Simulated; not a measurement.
# How long does CCSD(T) take for C2H4AlN?

C2H4AlN has 8 atoms, and is taken here as neutral and with spin multiplicity 1. A run at the CCSD(T)/def2-TZVPP level (191 basis functions) needed 50 s, on 2 threads of an Arm Neoverse V1.

Neighbour distances include: Al–C 1.91 Å, C–N 1.46 Å, C–C 1.27 Å, Al–H 1.60 Å. Single points, computed with an electronic-structure code. Settings: def2-TZVPP (191 functions). Hardware for each run: 2 threads of an Arm Neoverse V1.

| Method | Energy (hartree) | Correlation energy (hartree) | HOMO–LUMO gap (eV) | Wall time | Notes |
| --- | --- | --- | --- | --- | --- |
| PBE-D4 | −375.38286 | – | – | 2.0 s |  |
| r²SCAN-D4 | −375.56974 | – | – | 4.6 s |  |
| B3LYP-D4 | −375.71237 | – | – | 2.3 s |  |
| PBE0-D4 | −375.40099 | – | 3.51 | 2.7 s |  |
| ωB97M-V | −375.59629 | – | – | 9.5 s |  |
| CCSD(T) | −374.95579 | −0.67195 | – | 50 s | 8 frozen orbitals |

With matching settings and hardware, r²SCAN-D4 took about 2.3 times as long as PBE-D4, ωB97M-V about 4.8 times and CCSD(T) about 25 times.

The CCSD(T) run was launched with `dft run in.yaml --threads 2 --pin off --events-out ev --progress --plain --max-ram 4352MiB`.

Times are wall-clock times, each measured once on a host shared with other jobs, which makes it rough. The times of the program are those of a development build of December 2026. Unless noted, its times include a search for a lower state from other starts. The results hold for the settings shown, and need not be converged.
